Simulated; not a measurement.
# How long does BCCD(T) take for C2H3ClOS?

C2H3ClOS has 8 atoms, and is taken here with a charge of +1 and with spin multiplicity 2. A run at the BCCD(T)/6-31++G** level (116 basis functions) needed 4.0 min, on 2 threads of an Intel Xeon 6975P-C (Granite Rapids). Every run below took under five minutes.

Neighbour distances include: C–Cl 1.75 Å, C–S 1.74 Å, C–O 1.33 Å, C–C 1.34 Å. Single point with forces, run with an electronic-structure code. Settings: def2-SVPD (141 functions); unrestricted. r²SCAN-D4 took 6.0 s on 2 threads of an Intel Xeon 6975P-C (Granite Rapids). Result: energy −1010.78359 hartree.

Another geometry was used too. Neighbour distances include: C–Cl 1.80 Å, C–S 1.72 Å, C–O 1.31 Å, C–C 1.27 Å. The geometry need not be a minimum. Single point, computed with an electronic-structure code. Settings: 6-31++G** (116 functions); unrestricted. BCCD(T) (13 frozen orbitals) took 4.0 min on 2 threads of an Intel Xeon 6975P-C (Granite Rapids). Result: energy −1009.73891 hartree, correlation energy −0.76569 hartree.

The T1 diagnostic reaches 0.050, so coupled cluster is less dependable here than usual.

The BCCD(T)/6-31++G** run was launched with `dft run in.yaml --threads 2 --pin off --events-out ev --progress --plain --max-ram 4352MiB`.

Times are wall-clock times, each measured once on a shared host, where other jobs can slow it. The times of the program are those of a development build of December 2026. Unless noted, its times include a search for a lower state from other starts. Results belong to these settings; their convergence is not shown here.
